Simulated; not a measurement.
# How long does CCSD(T) take for C2H5AlGe?

C2H5AlGe has 9 atoms, and is taken here as neutral and with spin multiplicity 1. A run at the CCSD(T)/def2-SVP level (103 basis functions) finished in 13 s, on 2 threads of an Intel Xeon at 2.5 GHz (Skylake/Cascade Lake).

Neighbour distances include: Al–Ge 2.62 Å, Ge–C 1.87 Å, Al–C 1.84 to 1.95 Å, Ge–H 1.85 Å. Single points, computed with an electronic-structure code. Each one ran with 2 threads of an Intel Xeon at 2.5 GHz (Skylake/Cascade Lake).

| Method | Basis | Energy (hartree) | Correlation energy (hartree) | HOMO–LUMO gap (eV) | Dipole (D) | Wall time | Notes |
| --- | --- | --- | --- | --- | --- | --- | --- |
| PBE0 | def2-TZVPD (216 functions) | −2398.17867 | – | 5.04 | 1.90 | 16 s | also forces |
| MP2 | def2-TZVPP (222 functions) | −2396.58119 | −0.65882 | – | – | 13 s | 16 frozen orbitals |
| CCSD(T) | def2-SVP (103 functions) | −2396.10141 | −0.61582 | – | – | 13 s | 16 frozen orbitals |

No ratio to PBE0/def2-TZVPD is drawn for MP2/def2-TZVPP or CCSD(T)/def2-SVP, since the runs differ in settings.

The CCSD(T)/def2-SVP run was launched with `dft run input.yaml --threads 2 --pin off --max-ram 4350MiB --events-out events.jsonl --progress --plain --runs-dir runs`.

Each time is the wall time of a single run on a shared host, where other jobs can slow it. The program was a development build of December 2026, and later builds may differ in speed. Unless noted, its times include a search for a lower state from other starts. The results hold for the settings shown, and need not be converged.
